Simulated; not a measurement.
TaHOF4: results and run times by method

TaHOF4 has 7 atoms, and is taken here as neutral and with spin multiplicity 3, which need not be its ground state. A run at the CCSD(T)/def2-SVP level (107 basis functions) needed 3.5 min, on 2 threads of an Arm Neoverse V1. Every run below took under five minutes.

Neighbour distances: Ta–F 1.87 to 2.49 Å, Ta–O 1.95 Å, F–H 0.93 Å. Single points, computed with an electronic-structure code. Settings: unrestricted; core potential. Hardware for each run: 2 threads of an Arm Neoverse V1.

Method   Basis                       Energy (hartree)  Correlation energy (hartree)  Wall time  Notes
MP2      def2-TZVPP (225 functions)  −531.57964        −1.57349                      58 s       5 frozen orbitals
CCSD(T)  def2-SVP (107 functions)    −530.57106        −1.19260                      3.5 min    5 frozen orbitals

No ratio is drawn from the two times, since the runs differ in settings.

The CCSD(T)/def2-SVP run was launched with:
    dft run input.yaml --threads 2 --pin off --max-ram 5220MiB --events-out events.jsonl --progress --plain --runs-dir runs

Times are wall-clock times, each measured once on a host shared with other jobs, which makes it rough. The times of the program are those of a development build of December 2026. Unless noted, its times include a search for a lower state from other starts. Results belong to these settings; their convergence is not shown here.
